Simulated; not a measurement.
# CH6OSi2: results and run times by method

CH6OSi2 (SMILES O=[SiH]C[SiH3]) has 10 atoms, and is taken here as neutral and with spin multiplicity 1. A run at the r²SCAN-D4/def2-SVP level (94 basis functions) took 1.3 s, on 2 threads of an Intel Xeon Platinum 8259CL (Cascade Lake). Every run below took under ten seconds.

Neighbour distances: Si–O 1.51 Å, Si–C 1.89 to 1.91 Å, Si–H 1.46 to 1.47 Å, C–H 1.09 Å. Single points, run with an electronic-structure code. Each one ran with 2 threads of an Intel Xeon Platinum 8259CL (Cascade Lake).

| Method | Basis | Energy (hartree) | Wall time | Notes |
| --- | --- | --- | --- | --- |
| r²SCAN-D4 | def2-SVP (94 functions) | −695.53199 | 1.3 s | no search from other starts |
| HF | STO-3G (34 functions) | −685.88696 | 0.22 s |  |

No cost ratio is given, since the runs differ in settings.

The r²SCAN-D4/def2-SVP run was launched with `dft run input.yaml --threads 2 --pin off --max-ram 4350MiB --events-out events.jsonl --progress --plain --runs-dir runs`.

Times are wall-clock times, each measured once on a host shared with other jobs, which makes it rough. The program was a development build of December 2026, and later builds may differ in speed. Unless noted, its times include a search for a lower state from other starts. The results hold for the settings shown, and need not be converged.
